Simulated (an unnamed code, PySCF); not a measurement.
# The cost of calculations on C3H8N

C3H8N (SMILES [CH2]NCC) has 12 atoms, and is taken here as neutral and with spin multiplicity 2.

Neighbour distances: C–N 1.39 to 1.44 Å, C–C 1.52 Å, N–H 1.01 Å, C–H 1.07 to 1.10 Å. Single points, run with the unnamed code. Settings: unrestricted. Each one ran with 2 threads of an Intel Xeon 6975P-C (Granite Rapids).

| Method | Basis | Energy (hartree) | Wall time | Notes |
| --- | --- | --- | --- | --- |
| r²SCAN-D4 | def2-SVP (96 functions) | −173.58578 | 1.6 s | no search from other starts |
| HF | STO-3G (28 functions) | −170.55427 | 0.12 s |  |

No ratio is drawn from the two times, since the runs differ in settings.

Another geometry was used too. Neighbour distances: C–N 1.44 to 1.45 Å, C–C 1.53 Å, N–H 1.03 Å, C–H 1.10 to 1.12 Å. Single point, computed with PySCF 2.14.0 (with in-house routines). Settings: ma-def2-TZVP (188 functions); unrestricted; density fitting; ωB97X-D3(BJ). Result: energy −173.94317 hartree, dipole 1.22 D.

The r²SCAN-D4/def2-SVP run was launched with `dft run input.yaml --threads 2 --pin off --max-ram 4350MiB --events-out events.jsonl --progress --plain --runs-dir runs`.

Times are wall-clock times, each measured once on a shared host, where other jobs can slow it. The unnamed code was a development build of December 2026, and later builds may differ in speed. Unless noted, its times include a search for a lower state from other starts. Results belong to these settings; their convergence is not shown here.
